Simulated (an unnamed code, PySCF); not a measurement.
# How long does PBE0 take for C4H7FN2Si?

C4H7FN2Si (SMILES C[SiH2]n1ccnc1F) has 15 atoms, and is taken here as neutral and with spin multiplicity 1. A TDDFT calculation at the PBE0/aug-cc-pVDZ level (251 basis functions) took 64 s in PySCF, on 1 thread of an Intel Xeon Platinum 8488C (Sapphire Rapids).

Neighbour distances include: Si–N 1.77 Å, Si–C 1.89 Å, C–F 1.33 Å, C–N 1.29 to 1.38 Å. Single points, computed with the unnamed code. Each one ran with 4 threads of an Arm Neoverse V2.

| Method | Basis | Energy (hartree) | Notes |
| --- | --- | --- | --- |
| r²SCAN-D4 | def2-SVP (151 functions) | −654.91527 | no search from other starts |
| HF | STO-3G (51 functions) | −644.85389 |  |

Neighbour distances include: Si–N 1.77 Å, Si–C 1.89 Å, C–F 1.33 Å, C–N 1.29 to 1.38 Å. TDDFT calculation with polarisability and fields on a grid, computed with PySCF 2.14.0 (with in-house routines). Settings: aug-cc-pVDZ (251 functions); density fitting. PBE0 (1 singlet and 2 triplets) took 64 s on 1 thread of an Intel Xeon Platinum 8488C (Sapphire Rapids). Result: lowest singlet excitation 5.55 eV, HOMO–LUMO gap 6.36 eV.

The r²SCAN-D4/def2-SVP run was launched with `dft run input.yaml --threads 4 --pin off --max-ram 7830MiB --events-out events.jsonl --progress --plain --runs-dir runs`.

Each time is the wall time of a single run on a shared host, where other jobs can slow it. The results hold for the settings shown, and need not be converged.
